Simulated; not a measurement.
# SnSiH2F: results and run times by method

SnSiH2F has 5 atoms, and is taken here as neutral and with spin multiplicity 2. A run at the CCSD(T)/def2-SVP level (68 basis functions) finished in 14 s, on 1 thread of an AMD EPYC 7R43 (Zen 3). Every run below took under a minute.

Neighbour distances: Sn–Si 2.58 Å, Si–F 1.64 Å, Sn–H 1.78 to 2.07 Å, Si–H 1.68 Å. Single points, computed with an electronic-structure code. Settings: unrestricted; core potential. Hardware for each run: 1 thread of an AMD EPYC 7R43 (Zen 3).
- MP2 (def2-TZVPP, 151 functions; 10 frozen orbitals): 7.8 s; energy −603.60302 hartree, correlation energy −0.66594 hartree
- CCSD(T) (def2-SVP, 68 functions; 10 frozen orbitals): 14 s; energy −603.10126 hartree, correlation energy −0.40989 hartree

No cost ratio is given, since the runs differ in settings.

The CCSD(T)/def2-SVP run was launched with `dft run input.yaml --threads 1 --pin off --max-ram 2610MiB --events-out events.jsonl --progress --plain --runs-dir runs`.

Times are wall-clock times, each measured once on a host shared with other jobs, which makes it rough. The program was a development build of December 2026, and later builds may differ in speed. Unless noted, its times include a search for a lower state from other starts. The results hold for the settings shown, and need not be converged.
